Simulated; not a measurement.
# The cost of calculations on C3HFK

C3HFK has 6 atoms, and is taken here as neutral and with spin multiplicity 2. A run at the r²SCAN-D4/def2-SVP level (85 basis functions) took 6.6 s, on 2 threads of an Intel Xeon at 2.7 GHz. Every run below took under ten seconds.

Neighbour distances: K–F 2.09 Å, K–C 2.59 to 3.46 Å, C–C 1.34 to 1.43 Å, C–H 1.06 Å. Single points, run with an electronic-structure code. Settings: unrestricted. Hardware for each run: 2 threads of an Intel Xeon at 2.7 GHz.

| Method | Basis | Energy (hartree) | Wall time | Notes |
| --- | --- | --- | --- | --- |
| r²SCAN-D4 | def2-SVP (85 functions) | −814.09121 | 6.6 s | no search from other starts |
| HF | STO-3G (34 functions) | −803.62849 | 1.8 s |  |

No cost ratio is given, since the runs differ in settings.

The r²SCAN-D4/def2-SVP run was launched with `dft run input.yaml --threads 2 --pin off --max-ram 4350MiB --events-out events.jsonl --progress --plain --runs-dir runs`.

Times are wall-clock times, each measured once on a host shared with other jobs, which makes it rough. The program was a development build of December 2026, and later builds may differ in speed. Unless noted, its times include a search for a lower state from other starts. Results belong to these settings; their convergence is not shown here.
